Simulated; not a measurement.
How long does PBE0 take for C32H18F6N6?

C32H18F6N6 (SMILES FC(F)(F)c1ccc(-c2ccc(-c3ccc(-c4ccc(-c5ccc(-c6ccc(C(F)(F)F)nc6)nc5)nc4)nc3)nc2)nc1) has 62 atoms, and is taken here as neutral and with spin multiplicity 1. A run at the PBE0-D4/def2-SVP level (706 basis functions) took 15 s, on one NVIDIA H100 GPU and 2 threads of an AMD EPYC 7R13 (Zen 3), building on an earlier run. Every run below took under a minute.

Neighbour distances: C–F 1.34 to 1.35 Å, C–N 1.33 to 1.35 Å, C–C 1.39 to 1.51 Å, C–H 1.09 to 1.10 Å. Single points, run with an electronic-structure code. Settings: def2-SVP (706 functions); no search from other starts; density fitting; started from an earlier run. Each one ran with one NVIDIA H100 GPU and 2 threads of an AMD EPYC 7R13 (Zen 3).

Method     Energy (hartree)  HOMO–LUMO gap (eV)  Dipole (D)  Wall time  Notes
PBE-D4     −2153.94846       2.23                9.53        11 s       also forces
r²SCAN-D4  −2155.19223       2.52                –           11 s
PBE0-D4    −2154.02059       3.78                9.95        15 s       also forces

No ratio to PBE-D4 is drawn for r²SCAN-D4 or PBE0-D4, because of different settings or a start from an earlier run.

The PBE0-D4 run was launched with:
    dft run in.yaml --threads 2 --pin off --events-out ev --progress --plain --max-ram 32768MiB --backend cuda --devices 0, --max-vram 18GiB

Times are wall-clock times, each measured once on a host shared with other jobs, which makes it rough. Other jobs may have used the GPU too. The times of the program are those of a development build of December 2026. The results hold for the settings shown, and need not be converged.
